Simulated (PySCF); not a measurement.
# C2H8N2OSi2: results and run times by method

C2H8N2OSi2 (SMILES N#CCO[SiH](N)[SiH3]) has 15 atoms, and is taken here as neutral and with spin multiplicity 1. An NMR calculation at the B3LYP/pcSseg-1 level (173 basis functions) took 19 s in PySCF, on 1 thread of an Arm Neoverse V2.

Neighbour distances include: Si–Si 2.30 Å, Si–O 1.63 Å, Si–N 1.74 Å, C–O 1.40 Å. NMR calculations, run with PySCF 2.14.0 (with in-house routines). Settings: pcSseg-1 (173 functions); density fitting.
- B3LYP (continuum solvent, cyclohexane): 19 s on 1 thread of an Arm Neoverse V2; mean C shielding 95.5 ppm, mean H shielding 28.64 ppm, HOMO–LUMO gap 6.84 eV
- PBE0 (also field gradients and fields on a grid): 29 s on 1 thread of an Arm Neoverse V1; mean C shielding 101.1 ppm, mean H shielding 28.56 ppm, HOMO–LUMO gap 7.35 eV

No cost ratio is given, since the runs differ in hardware and settings.

Times are wall-clock times, each measured once on a shared host, where other jobs can slow it. Results belong to these settings; their convergence is not shown here.
